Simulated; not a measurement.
# The cost of calculations on C4H6N2OS2

C4H6N2OS2 (SMILES COCSc1ncsn1) has 15 atoms, and is taken here as neutral and with spin multiplicity 1. A run at the CCSD(T)/def2-SVP level (164 basis functions) took 84 s, on 4 threads of an Arm Neoverse V1. Every run below took under five minutes.

Neighbour distances include: N–S 1.68 Å, C–S 1.73 to 1.82 Å, C–O 1.39 to 1.41 Å, C–N 1.30 to 1.38 Å. Single points, run with an electronic-structure code. Each run used 4 threads of an Arm Neoverse V1.

| Method | Basis | Energy (hartree) | Correlation energy (hartree) | Wall time | Notes |
| --- | --- | --- | --- | --- | --- |
| MP2 | def2-TZVPP (385 functions) | −1135.52957 | −1.63341 | 21 s | 17 frozen orbitals |
| CCSD(T) | def2-SVP (164 functions) | −1134.63037 | −1.41606 | 84 s | 17 frozen orbitals |

No cost ratio is given, since the runs differ in settings.

Another geometry was used too. Neighbour distances include: N–S 1.63 Å, C–S 1.73 to 1.87 Å, C–O 1.37 to 1.41 Å, C–N 1.29 to 1.36 Å. Single point, computed with an electronic-structure code. Settings: def2-SVP (164 functions); no search from other starts. r²SCAN-D4 took 3.0 s on 4 threads of an Arm Neoverse V1. Result: energy −1136.36881 hartree.

The CCSD(T)/def2-SVP run was launched with `dft run input.yaml --threads 4 --pin off --max-ram 7830MiB --events-out events.jsonl --progress --plain --runs-dir runs`.

Times are wall-clock times, each measured once on a host shared with other jobs, which makes it rough. The program was a development build of December 2026, and later builds may differ in speed. Unless noted, its times include a search for a lower state from other starts. The results hold for the settings shown, and need not be converged.
